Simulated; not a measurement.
How long does HSE06 take for Ge5Si3C8?

The system is a periodic cell of composition Ge5Si3C8. A run at the HSE06 level (64 atoms, 1×1×1 shifted k mesh) took 28 s, on one NVIDIA H100 GPU and 2 threads of an AMD EPYC 7R13 (Zen 3). Every run below took under a minute.

Cell: 64 atoms, space group P1, edges of 8.971 Å, angles of 90°, 11.28 Å³ per atom. Single point with forces, populations, fields on a grid and analysis of states, computed with an electronic-structure code. Settings: plane waves to 420 eV with PAW; a 1×1×1 shifted k mesh; no spin polarisation; symmetry off. HSE06 took 28 s on one NVIDIA H100 GPU and 2 threads of an AMD EPYC 7R13 (Zen 3). Result: largest force 0.031 eV/Å.

At one k point in this cell, the results of HSE06 may be off.

Starting cell: 64 atoms, space group P1, edges of 8.972 Å, angles of 90°, 11.28 Å³ per atom. Relaxation of the atoms and part of the cell, run with an electronic-structure code. Further output: populations. Settings: plane waves to 420 eV with PAW; a 1×1×1 shifted k mesh; no spin polarisation; symmetry off. PBEsol took 10 s on one NVIDIA H100 GPU and 2 threads of an AMD EPYC 7R13 (Zen 3). Result: relaxed volume 11.28 Å³/atom, gap 2.50 eV.

The HSE06 run was launched with:
    dft run in.yaml --threads 2 --pin off --max-ram 20900MiB --runs-dir r --events-out ev --progress --plain --backend cuda --devices 0, --max-vram 18GiB

Each time is the wall time of a single run on a host shared with other jobs, which makes it rough. Other jobs may have used the GPU too. The times of the program are those of a development build of December 2026. Gaps are read on the k mesh, which can miss the band edges. The 1×1×1 mesh is coarse, and a denser one would cost more. The results hold for the settings shown, and need not be converged.
